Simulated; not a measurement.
# How long does B3LYP take for BSiNH6Cl2?

BSiNH6Cl2 has 11 atoms, and is taken here as neutral and with spin multiplicity 1. A geometry optimisation at the B3LYP/6-31G* level (99 basis functions) needed 18 s, on 2 threads of an AMD EPYC 9R45 (Zen 5). Every run below took under a minute.

Neighbour distances at the start include: B–Cl 1.77 Å, Si–N 1.77 Å, B–N 1.48 Å, Cl–H 1.33 Å. No bond of normal length joins BSiNH5Cl and HCl, which come within 2.26 Å. Geometry optimisation, computed with an electronic-structure code. Settings: 6-31G* (99 functions). B3LYP took 18 s on 2 threads of an AMD EPYC 9R45 (Zen 5). Result: energy −1293.20053 hartree, dipole 3.01 D.

Neighbour distances at the start include: B–Cl 1.78 Å, Si–N 1.78 Å, B–N 1.49 Å, Cl–H 1.34 Å. No bond of normal length joins BSiNH5Cl and HCl, which come within 2.26 Å. Geometry optimisation, computed with an electronic-structure code. Settings: 6-31G* (99 functions). revPBE-D4 took 33 s on 2 threads of an Arm Neoverse V1. Result: energy −1292.90703 hartree, dipole 3.23 D.

The B3LYP run was launched with `dft run input.yaml --threads 2 --pin off --max-ram 3072MiB --backend cpu --events-out ev --progress --plain --runs-dir out`.

Times are wall-clock times, each measured once on a shared host, where other jobs can slow it. The program was a development build of December 2026, and later builds may differ in speed. Unless noted, its times include a search for a lower state from other starts. Results belong to these settings; their convergence is not shown here.
